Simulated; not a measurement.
C6H6N2O at 2 levels of theory: results, times and hardware

C6H6N2O (SMILES Cc1cnc(C=O)cn1) has 15 atoms, and is taken here as neutral and with spin multiplicity 3, which need not be its ground state. A run at the PBE0/def2-SVPD level (231 basis functions) took 35 s, on 2 threads of an Arm Neoverse V2.

Neighbour distances: C–O 1.21 Å, C–N 1.33 to 1.34 Å, C–C 1.40 to 1.50 Å, C–H 1.09 to 1.12 Å. Single point, run with an electronic-structure code. Settings: def2-SVPD (231 functions); unrestricted. PBE0 took 35 s on 2 threads of an Arm Neoverse V2. Result: energy −416.09600 hartree.

Another geometry was used too. Neighbour distances: C–O 1.20 Å, C–N 1.31 to 1.34 Å, C–C 1.40 to 1.49 Å, C–H 1.08 to 1.11 Å. Single point, computed with an electronic-structure code. Settings: def2-SVP (156 functions); unrestricted; no search from other starts. r²SCAN-D4 took 11 s on 2 threads of an Arm Neoverse V2. Result: energy −416.33038 hartree.

The PBE0/def2-SVPD run was launched with:
    dft run input.yaml --threads 2 --pin off --max-ram 5220MiB --events-out events.jsonl --progress --plain --runs-dir runs

Times are wall-clock times, each measured once on a host shared with other jobs, which makes it rough. The times of the program are those of a development build of December 2026. Unless noted, its times include a search for a lower state from other starts. Results belong to these settings; their convergence is not shown here.
